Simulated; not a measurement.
# What HF and r²SCAN cost for C3H2SZn

C3H2SZn has 7 atoms, and is taken here as neutral and with spin multiplicity 1. A run at the r²SCAN-D4/def2-SVP level (101 basis functions) took 3.6 s, on 2 threads of an Intel Xeon at 2.5 GHz (Skylake/Cascade Lake). Every run below took under ten seconds.

Neighbour distances include: Zn–S 2.60 Å, Zn–C 2.23 Å, C–S 1.68 Å, C–C 1.25 to 1.36 Å. Single points, computed with an electronic-structure code. Each run used 2 threads of an Intel Xeon at 2.5 GHz (Skylake/Cascade Lake).
- r²SCAN-D4 (def2-SVP, 101 functions; no search from other starts): 3.6 s; energy −2292.43112 hartree, HOMO–LUMO gap 1.89 eV
- HF (STO-3G, 44 functions): 3.6 s; energy −2263.64654 hartree

No cost ratio is given, since the runs differ in settings.

The r²SCAN-D4/def2-SVP run was launched with `dft run input.yaml --threads 2 --pin off --max-ram 4350MiB --events-out events.jsonl --progress --plain --runs-dir runs`.

Each time is the wall time of a single run on a host shared with other jobs, which makes it rough. The program was a development build of December 2026, and later builds may differ in speed. Unless noted, its times include a search for a lower state from other starts. The results hold for the settings shown, and need not be converged.
